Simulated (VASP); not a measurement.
# Timings for PmC: PBE, r²SCAN and more

The system is a crystal of composition PmC. A run at the r²SCAN level (2 atoms, 10×10×10 k mesh) finished in 14 min in VASP, with 1 MPI rank on an AMD EPYC (Zen 5).

Cell: 2 atoms, space group F-43m, edges of 3.904 Å, angles of 60°, 21.04 Å³ per atom. Single points with fields on a grid, run with VASP 6.6.1. Settings: a 10×10×10 k mesh.

| Method | Basis | Gap (eV) | Pressure (GPa) | Net moment (μB) | Wall time | Hardware | Notes |
| --- | --- | --- | --- | --- | --- | --- | --- |
| PBE | PAW (C, Pm), 600 eV | none | −5.5 | – | 44 s | 1 MPI rank, Intel Xeon | no spin polarisation |
| PBEsol | PAW (C, Pm), 600 eV | none | −2.9 | 3.56 | 1.7 min | 1 MPI rank, Intel Xeon | spin-polarised; also populations |
| r²SCAN | PAW (C, Pm), 800 eV | none | 1.4 | 3.34 | 14 min | 1 MPI rank, AMD EPYC (Zen 5) | spin-polarised; also populations |

No ratio to PBE is drawn for r²SCAN, since the runs differ in hardware and settings. The time of r²SCAN includes a first step with PBE, which took 2.8 min.

Each step of the r²SCAN run was launched with `mpirun -np 1 vasp_std > vasp.out`.

Times are wall-clock times, each measured once on a shared host, where other jobs can slow it. Some runs may not have reached the lowest state. Results belong to these settings; their convergence is not shown here.
